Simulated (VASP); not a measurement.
How long does r²SCAN take for TbN?

The system is a crystal of composition TbN. A run at the r²SCAN+U level (2 atoms, 6×6×6 k mesh) took 5.9 min in VASP, with 1 MPI rank on an AMD EPYC 7R43 (Zen 3).

Cell: 2 atoms, space group Pm-3m, edges of 2.976 Å, angles of 90°, 13.17 Å³ per atom. Single points with populations and fields on a grid, computed with VASP 6.6.1. Settings: spin-polarised.

Method    Basis                k mesh  Gap (eV)  Pressure (GPa)  Net moment (μB)  Wall time  Hardware                           Notes
PBE       PAW (N, Tb), 600 eV  9×9×9   none      2.2             6.07             2.1 min    1 MPI rank, AMD EPYC 7R13 (Zen 3)
PBEsol+U  PAW (N, Tb), 600 eV  6×6×6   none      −8.6            6.39             2.7 min    1 MPI rank, AMD EPYC 9R14 (Zen 4)  U = 6 eV on Tb
r²SCAN+U  PAW (N, Tb), 520 eV  6×6×6   none      −4.1            6.28             5.9 min    1 MPI rank, AMD EPYC 7R43 (Zen 3)  U = 4 eV on Tb

No ratio to PBE is drawn for r²SCAN+U, since the runs differ in hardware and settings.

The r²SCAN+U run was launched with:
    mpirun -np 1 vasp_std > vasp.out

Each time is the wall time of a single run on a shared host, where other jobs can slow it. Some runs may not have reached the lowest state. Results belong to these settings; their convergence is not shown here.
